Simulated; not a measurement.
# C3H7AlAu at 3 levels of theory: results, times and hardware

C3H7AlAu has 12 atoms, and is taken here with a charge of +1 and with spin multiplicity 1. A run at the CCSD(T)/def2-SVP level (127 basis functions) took 62 s, on 2 threads of an Arm Neoverse N1. Every run below took under five minutes.

Neighbour distances: Au–Al 2.30 Å, Al–C 1.95 to 2.45 Å, C–C 1.53 to 1.55 Å, C–H 1.11 to 1.13 Å. Single points, computed with an electronic-structure code. Settings: core potential. Hardware for each run: 2 threads of an Arm Neoverse N1.

| Method | Basis | Energy (hartree) | Correlation energy (hartree) | HOMO–LUMO gap (eV) | Wall time | Notes |
| --- | --- | --- | --- | --- | --- | --- |
| PBE0 | def2-TZVPD (260 functions) | −496.26691 | – | 5.16 | 24 s | also forces |
| MP2 | def2-TZVPP (289 functions) | −495.44222 | −1.20400 | – | 18 s | 8 frozen orbitals |
| CCSD(T) | def2-SVP (127 functions) | −494.90590 | −0.88837 | – | 62 s | 8 frozen orbitals |

No ratio to PBE0/def2-TZVPD is drawn for MP2/def2-TZVPP or CCSD(T)/def2-SVP, since the runs differ in settings.

The CCSD(T)/def2-SVP run was launched with `dft run input.yaml --threads 2 --pin off --max-ram 4350MiB --events-out events.jsonl --progress --plain --runs-dir runs`.

Each time is the wall time of a single run on a shared host, where other jobs can slow it. The program was a development build of December 2026, and later builds may differ in speed. Unless noted, its times include a search for a lower state from other starts. The results hold for the settings shown, and need not be converged.
